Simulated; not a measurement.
# InH2I at 6 levels of theory: results, times and hardware

InH2I has 4 atoms, and is taken here as neutral and with spin multiplicity 1. A run at the CCSD(T)/def2-TZVPP level (128 basis functions) needed 8.0 s, on 2 threads of an Arm Neoverse V2. Every run below took under ten seconds.

Neighbour distances: In–I 3.27 Å, I–H 1.63 Å, In–H 1.88 Å. Single points, computed with an electronic-structure code. Settings: def2-TZVPP (128 functions); core potential. Each one ran with 2 threads of an Arm Neoverse V2.
- PBE-D4: 1.1 s; energy −489.01954 hartree
- r²SCAN-D4: 2.0 s; energy −489.21147 hartree
- B3LYP-D4: 1.4 s; energy −489.20539 hartree
- PBE0-D4: 1.4 s; energy −489.04056 hartree, HOMO–LUMO gap 4.15 eV
- ωB97M-V: 5.5 s; energy −488.94676 hartree
- CCSD(T) (8 frozen orbitals): 8.0 s; energy −487.80557 hartree, correlation energy −0.78976 hartree

At the same numerical settings on the same kind of machine, r²SCAN-D4 took about 2.0 times as long as PBE-D4, ωB97M-V about 5.2 times and CCSD(T) about 7.6 times.

The CCSD(T) run was launched with `dft run in.yaml --threads 2 --pin off --events-out ev --progress --plain --max-ram 4352MiB`.

Times are wall-clock times, each measured once on a shared host, where other jobs can slow it. The times of the program are those of a development build of December 2026. Unless noted, its times include a search for a lower state from other starts. The results hold for the settings shown, and need not be converged.
